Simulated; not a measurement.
# Timings for C5H7BO: r²SCAN, CCSD(T) and more

C5H7BO (SMILES [H][O+]=C1C=CC2[BH2-]C12) has 14 atoms, and is taken here as neutral and with spin multiplicity 1. A run at the CCSD(T)/def2-SVP level (133 basis functions) needed 15 s, on 2 threads of an Intel Xeon 6975P-C (Granite Rapids). Every run below took under a minute.

Neighbour distances include: C–O 1.33 Å, C–C 1.39 to 1.47 Å, B–C 1.69 to 1.74 Å, O–H 0.97 Å. Single points, computed with an electronic-structure code. Each one ran with 2 threads of an Intel Xeon 6975P-C (Granite Rapids).

| Method | Basis | Energy (hartree) | Correlation energy (hartree) | Wall time | Notes |
| --- | --- | --- | --- | --- | --- |
| MP2 | def2-TZVPP (315 functions) | −294.16347 | −1.15572 | 13 s | 7 frozen orbitals |
| CCSD(T) | def2-SVP (133 functions) | −293.70682 | −1.02781 | 15 s | 7 frozen orbitals |

No ratio is drawn from the two times, since the runs differ in settings.

Another geometry was used too. Neighbour distances include: C–O 1.34 Å, C–C 1.38 to 1.47 Å, B–C 1.69 to 1.70 Å, O–H 0.97 Å. Single point, computed with an electronic-structure code. Settings: def2-SVP (133 functions); no search from other starts. r²SCAN-D4 took 2.3 s on 2 threads of an Intel Xeon 6975P-C (Granite Rapids). Result: energy −294.38200 hartree, HOMO–LUMO gap 3.88 eV.

The CCSD(T)/def2-SVP run was launched with `dft run input.yaml --threads 2 --pin off --max-ram 5220MiB --events-out events.jsonl --progress --plain --runs-dir runs`.

Times are wall-clock times, each measured once on a host shared with other jobs, which makes it rough. The program was a development build of December 2026, and later builds may differ in speed. Unless noted, its times include a search for a lower state from other starts. Results belong to these settings; their convergence is not shown here.
